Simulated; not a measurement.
# Mg2H2: results and run times by method

Mg2H2 has 4 atoms, and is taken here as neutral and with spin multiplicity 3, which need not be its ground state. A run at the CCSD(T)/def2-QZVPP level (186 basis functions) needed 13 s, on 4 threads of an Arm Neoverse V2.

Neighbour distances: Mg–Mg 2.86 Å, Mg–H 1.90 Å. Single points, run with an electronic-structure code.

| Method | Basis | Energy (hartree) | Correlation energy (hartree) | Wall time | Hardware | Notes |
| --- | --- | --- | --- | --- | --- | --- |
| LDA | cc-pVDZ (46 functions) | −399.34819 | – | 1.1 s | 1 thread, Arm Neoverse V2 | unrestricted |
| PBE | cc-pVDZ (46 functions) | −401.02180 | – | 2.1 s | 1 thread, Arm Neoverse V2 | unrestricted |
| r²SCAN | cc-pVDZ (46 functions) | −401.22820 | – | 5.5 s | 1 thread, Arm Neoverse V2 | unrestricted |
| HF | cc-pVDZ (46 functions) | −400.33786 | – | 0.30 s | 1 thread, Arm Neoverse V2 | unrestricted |
| B3LYP | cc-pVDZ (46 functions) | −401.32385 | – | 2.0 s | 1 thread, Arm Neoverse V2 | unrestricted |
| PBE0 | cc-pVDZ (46 functions) | −401.06731 | – | 2.1 s | 1 thread, Arm Neoverse V2 | unrestricted |
| ωB97M-V | cc-pVDZ (46 functions) | −401.23294 | – | 11 s | 1 thread, Arm Neoverse V2 | unrestricted |
| B2PLYP | cc-pVDZ (46 functions) | −401.04305 | – | 2.1 s | 1 thread, Arm Neoverse V2 | 10 frozen orbitals; unrestricted |
| MP2 | cc-pVDZ (46 functions) | −400.40187 | −0.06397 | 0.30 s | 1 thread, Arm Neoverse V2 | 2 frozen orbitals; unrestricted; density fitting; also forces |
| RPA@PBE | cc-pVDZ (46 functions) | −400.48630 | −0.16238 | 3.9 s | 1 thread, Arm Neoverse V2 | 10 frozen orbitals; unrestricted |
| CCSD(T) | cc-pVDZ (46 functions) | −400.41383 | −0.07597 | 1.2 s | 1 thread, Arm Neoverse V2 | 10 frozen orbitals; unrestricted |
| CCSD(T) | def2-QZVPP (186 functions) | −400.44700 | −0.08974 | 13 s | 4 threads, Arm Neoverse V2 | 10 frozen orbitals; unrestricted |
| CCSDT(Q) | cc-pVDZ (46 functions) | −400.41431 | −0.07646 | 6.0 s | 1 thread, Arm Neoverse V2 | 10 frozen orbitals; unrestricted |
| full CI | cc-pVDZ (46 functions) | −400.41428 | – | 58 s | 1 thread, Arm Neoverse V2 | 10 frozen orbitals; restricted open-shell |

No ratio to PBE/cc-pVDZ is drawn for the higher levels, because of different hardware or settings or searches for a lower state. CCSDT(Q)/cc-pVDZ lies 0.48 millihartree below CCSD(T)/cc-pVDZ.

The CCSD(T)/def2-QZVPP run was launched with `dft run in.yaml --threads 4 --pin off --events-out ev --progress --plain --max-ram 9574MiB`.

Each time is the wall time of a single run on a shared host, where other jobs can slow it. The program was a development build of December 2026, and later builds may differ in speed. Unless noted, its times include a search for a lower state from other starts. The results hold for the settings shown, and need not be converged.
